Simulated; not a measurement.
# GaSi47C48H: results and run times by method

The system is a supercell of composition GaSi47C48H with a charge of −1 per cell. A run at the HSE06 level (97 atoms, 1×1×1 shifted k mesh) needed 3.1 min, on 8 threads of an Intel Xeon 6975P-C (Granite Rapids), building on an earlier run.

Cell: 97 atoms, edges of 10.718, 10.718 and 10.129 Å, angles of 90°, 90° and 120°, 10.39 Å³ per atom. Single points with forces, computed with an electronic-structure code. Settings: spin-polarised; total moment held. Each one ran with 8 threads of an Intel Xeon 6975P-C (Granite Rapids).
- PBE (plane waves to 420 eV with PAW (an earlier set); 2×2×2 shifted mesh; started from an earlier run; also populations, field gradients and analysis of states): 52 s; no gap, largest force 0.247 eV/Å, net moment 1.00 μB
- r²SCAN (plane waves to 500 eV with PAW (an earlier set); 1×1×1 shifted mesh): 23 s; gap 0.10 eV, largest force 0.402 eV/Å, net moment 1.00 μB
- HSE06 (plane waves to 420 eV with PAW (an earlier set); 1×1×1 shifted mesh; started from an earlier run; also populations, field gradients and analysis of states): 3.1 min; largest force 0.278 eV/Å

No ratio to PBE is drawn for r²SCAN or HSE06, since the runs differ in settings. At one k point in this cell, the results of HSE06 may be off.

The HSE06 run was launched with `dft run input.yaml --threads 8 --pin off --max-ram 19783MiB --backend cpu --events-out ev --progress --plain --runs-dir out`.

Times are wall-clock times, each measured once on a host shared with other jobs, which makes it rough. The program was a development build of December 2026, and later builds may differ in speed. With spin, its times can include a search for a lower state. Gaps lie between the cell's highest filled and lowest empty level on the k mesh. Results belong to these settings; their convergence is not shown here.
